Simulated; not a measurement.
# How long does CCSD(T) take for CH6Sn2?

CH6Sn2 has 9 atoms, and is taken here as neutral and with spin multiplicity 1. A run at the CCSD(T)/def2-SVP level (96 basis functions) finished in 20 s, on 1 thread of an Arm Neoverse V1. Every run below took under a minute.

Neighbour distances: Sn–Sn 2.77 Å, Sn–C 2.18 Å, Sn–H 1.74 to 2.02 Å, C–H 1.10 Å. Single points, run with an electronic-structure code. Settings: core potential. Hardware for each run: 1 thread of an Arm Neoverse V1.
- PBE0 (def2-TZVPD, 203 functions; also forces): 14 s; energy −470.26252 hartree, HOMO–LUMO gap 4.26 eV, dipole 1.28 D
- MP2 (def2-TZVPP, 215 functions; 9 frozen orbitals): 10 s; energy −468.88028 hartree, correlation energy −0.84071 hartree
- CCSD(T) (def2-SVP, 96 functions; 9 frozen orbitals): 20 s; energy −468.41087 hartree, correlation energy −0.43381 hartree

No ratio to PBE0/def2-TZVPD is drawn for MP2/def2-TZVPP or CCSD(T)/def2-SVP, since the runs differ in settings.

The CCSD(T)/def2-SVP run was launched with `dft run input.yaml --threads 1 --pin off --max-ram 2610MiB --events-out events.jsonl --progress --plain --runs-dir runs`.

Each time is the wall time of a single run on a shared host, where other jobs can slow it. The times of the program are those of a development build of December 2026. Unless noted, its times include a search for a lower state from other starts. Results belong to these settings; their convergence is not shown here.
